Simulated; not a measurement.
# Timings for GaSF3: HF and r²SCAN

GaSF3 (SMILES [F][Ga][S](F)F) has 5 atoms, and is taken here as neutral and with spin multiplicity 3, which need not be its ground state. A run at the r²SCAN-D4/def2-SVP level (92 basis functions) needed 8.7 s, on 1 thread of an Intel Xeon at 2.5 GHz (Skylake/Cascade Lake). Every run below took under a minute.

Neighbour distances: Ga–S 2.47 Å, Ga–F 1.81 Å, S–F 1.74 to 1.77 Å. Single points, computed with an electronic-structure code. Settings: unrestricted. Each run used 1 thread of an Intel Xeon at 2.5 GHz (Skylake/Cascade Lake).
- r²SCAN-D4 (def2-SVP, 92 functions; no search from other starts): 8.7 s; energy −2621.76681 hartree
- HF (STO-3G, 42 functions): 29 s; energy −2588.12901 hartree

No ratio is drawn from the two times, since the runs differ in settings. ⟨S²⟩ of the unrestricted determinant reaches 2.19, against 2.00 for a pure spin state.

The r²SCAN-D4/def2-SVP run was launched with `dft run input.yaml --threads 1 --pin off --max-ram 2610MiB --events-out events.jsonl --progress --plain --runs-dir runs`.

Times are wall-clock times, each measured once on a host shared with other jobs, which makes it rough. The program was a development build of December 2026, and later builds may differ in speed. Unless noted, its times include a search for a lower state from other starts. The results hold for the settings shown, and need not be converged.
